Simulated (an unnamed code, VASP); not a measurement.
# How long does r²SCAN take for Y6Pt13Ga4?

The system is a periodic cell of composition Y6Pt13Ga4. A relaxation of cell and atoms at the r²SCAN level (23 atoms, 5×5×5 k mesh) finished in 68 s in the unnamed code, on 6 threads of an AMD EPYC 9R45 (Zen 5).

Starting cell: 23 atoms, space group Im-3m, edges of 8.181 Å, angles of 109.5°, 18.33 Å³ per atom. Relaxations of cell and atoms, computed with the unnamed code. Settings: a 5×5×5 k mesh; no spin polarisation. Each run used 6 threads of an AMD EPYC 9R45 (Zen 5).

| Method | Basis | Relaxed volume (Å³/atom) | Gap (eV) | Wall time |
| --- | --- | --- | --- | --- |
| PBE | PAW (an earlier set), 420 eV | 19.01 | none | 33 s |
| PBEsol | PAW (an earlier set), 420 eV | 18.25 | none | 24 s |
| r²SCAN | PAW (an earlier set), 500 eV | 18.62 | none | 68 s |

No ratio to PBE is drawn for r²SCAN, since the runs differ in settings.

Cell: 23 atoms, space group Im-3m, edges of 8.181 Å, angles of 109.5°, 18.33 Å³ per atom. Single point with forces, stress and field gradients, run with VASP 6.6.1. Settings: plane waves to 520 eV with PAW (Ga_d, Pt, Y_sv); a 5×5×5 k mesh; no spin polarisation; r²SCAN. Result: no gap, pressure 2.7 GPa, largest force 0.117 eV/Å.

The r²SCAN (unnamed code) run was launched with `dft run input.yaml --threads 6 --pin off --max-ram 14336MiB --backend cpu --events-out ev --progress --plain --runs-dir out`.

Times are wall-clock times, each measured once on a shared host, where other jobs can slow it. The times of the unnamed code are those of a development build of December 2026. Results belong to these settings; their convergence is not shown here.
